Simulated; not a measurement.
# The cost of calculations on C4H11B

C4H11B (SMILES BC(C)CC) has 16 atoms, and is taken here as neutral and with spin multiplicity 1. A run at the CCSD(T)/def2-TZVPP level (309 basis functions) took 9.9 min, on 4 threads of an AMD EPYC 7R13 (Zen 3).

Neighbour distances: C–C 1.52 to 1.55 Å, B–C 1.55 Å, C–H 1.09 to 1.10 Å, B–H 1.20 Å. Single points, computed with an electronic-structure code. Hardware for each run: 4 threads of an AMD EPYC 7R13 (Zen 3).

| Method | Basis | Energy (hartree) | Correlation energy (hartree) | HOMO–LUMO gap (eV) | Dipole (D) | Wall time | Notes |
| --- | --- | --- | --- | --- | --- | --- | --- |
| LDA | def2-TZVPP (309 functions) | −182.11102 | – | 4.52 | – | 1.4 s |  |
| BLYP-D4 | def2-TZVPP (309 functions) | −183.84007 | – | 4.85 | – | 2.0 s |  |
| B97M-V | def2-TZVPP (309 functions) | −183.95496 | – | 5.44 | – | 7.5 s |  |
| r²SCAN-D4 | def2-TZVPP (309 functions) | −183.81702 | – | 5.44 | 0.85 | 4.2 s | also forces |
| BHLYP-D4 | def2-TZVPP (309 functions) | −183.83519 | – | 9.47 | – | 2.8 s |  |
| HSE06-D4 | def2-TZVPP (309 functions) | −183.69466 | – | 6.34 | – | 3.0 s |  |
| PBE0-D4 | def2-TZVPP (309 functions) | −183.70806 | – | 7.13 | – | 2.8 s |  |
| PBE-QIDH | def2-TZVPP (309 functions) | −183.67730 | – | – | – | 6.0 s | 5 frozen orbitals |
| MP2 | def2-QZVPP (615 functions) | −183.47785 | −0.86239 | – | – | 45 s | 5 frozen orbitals |
| RPA@PBE | def2-TZVPP (309 functions) | −183.97079 | −1.40982 | – | – | 12 s | 5 frozen orbitals |
| CCSD(T) | def2-TZVPP (309 functions) | −183.51369 | −0.90713 | – | – | 9.9 min | 5 frozen orbitals |

With matching settings and hardware, PBE-QIDH/def2-TZVPP took about 4.5 times as long as LDA/def2-TZVPP, RPA@PBE/def2-TZVPP about 8.5 times and CCSD(T)/def2-TZVPP about 440 times. No ratio to LDA/def2-TZVPP is drawn for r²SCAN-D4/def2-TZVPP or MP2/def2-QZVPP, since the runs differ in settings.

The CCSD(T)/def2-TZVPP run was launched with `dft run in.yaml --threads 4 --pin off --events-out ev --progress --plain --max-ram 10444MiB`.

Each time is the wall time of a single run on a shared host, where other jobs can slow it. The program was a development build of December 2026, and later builds may differ in speed. Unless noted, its times include a search for a lower state from other starts. Results belong to these settings; their convergence is not shown here.
